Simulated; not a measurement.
Timings for C2CdN2: PBE, PBE0 and more

C2CdN2 has 5 atoms, and is taken here as neutral and with spin multiplicity 3, which need not be its ground state. A run at the PBE0-D4/def2-TZVP level (164 basis functions) needed 35 s, on 4 threads of an Arm Neoverse V2.

Neighbour distances: Cd–C 2.04 Å, C–N 1.17 Å. Single points, run with an electronic-structure code. Settings: def2-TZVP (164 functions); unrestricted; no search from other starts; core potential. Hardware for each run: 4 threads of an Arm Neoverse V2.

Method     Energy (hartree)  Wall time  Notes
PBE-D4     −353.10621        15 s       started from an earlier run
r²SCAN-D4  −353.26959        55 s       started from an earlier run
PBE0-D4    −353.08578        35 s

No ratio to PBE-D4 is drawn for r²SCAN-D4 or PBE0-D4, because of different settings or a start from an earlier run.

The PBE0-D4 run was launched with:
    dft run in.yaml --threads 4 --pin off --events-out ev --progress --plain --max-ram 3916MiB

Times are wall-clock times, each measured once on a shared host, where other jobs can slow it. The times of the program are those of a development build of December 2026. The results hold for the settings shown, and need not be converged.
